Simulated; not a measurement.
C4H8B2O: results and run times by method

C4H8B2O (SMILES BOBC=CC=C) has 15 atoms, and is taken here as neutral and with spin multiplicity 1. A run at the CCSD(T)/def2-SVP level (138 basis functions) needed 29 s, on 4 threads of an Arm Neoverse V1. Every run below took under a minute.

Neighbour distances include: B–O 1.33 to 1.35 Å, C–C 1.34 to 1.45 Å, B–C 1.54 Å, C–H 1.09 to 1.10 Å. Single points, computed with an electronic-structure code. Each run used 4 threads of an Arm Neoverse V1.

Method   Basis                       Energy (hartree)  Correlation energy (hartree)  Wall time  Notes
MP2      def2-TZVPP (329 functions)  −281.58079        −1.06546                      9.9 s      7 frozen orbitals
CCSD(T)  def2-SVP (138 functions)    −281.17117        −0.97032                      29 s       7 frozen orbitals

No cost ratio is given, since the runs differ in settings.

Another geometry was used too. Neighbour distances include: B–O 1.29 to 1.31 Å, C–C 1.33 to 1.44 Å, B–C 1.56 Å, C–H 1.08 to 1.09 Å. Single point, computed with an electronic-structure code. Settings: def2-SVP (138 functions); no search from other starts. r²SCAN-D4 took 2.0 s on 4 threads of an Arm Neoverse V1. Result: energy −281.80954 hartree.

The CCSD(T)/def2-SVP run was launched with:
    dft run input.yaml --threads 4 --pin off --max-ram 7830MiB --events-out events.jsonl --progress --plain --runs-dir runs

Times are wall-clock times, each measured once on a host shared with other jobs, which makes it rough. The times of the program are those of a development build of December 2026. Unless noted, its times include a search for a lower state from other starts. Results belong to these settings; their convergence is not shown here.
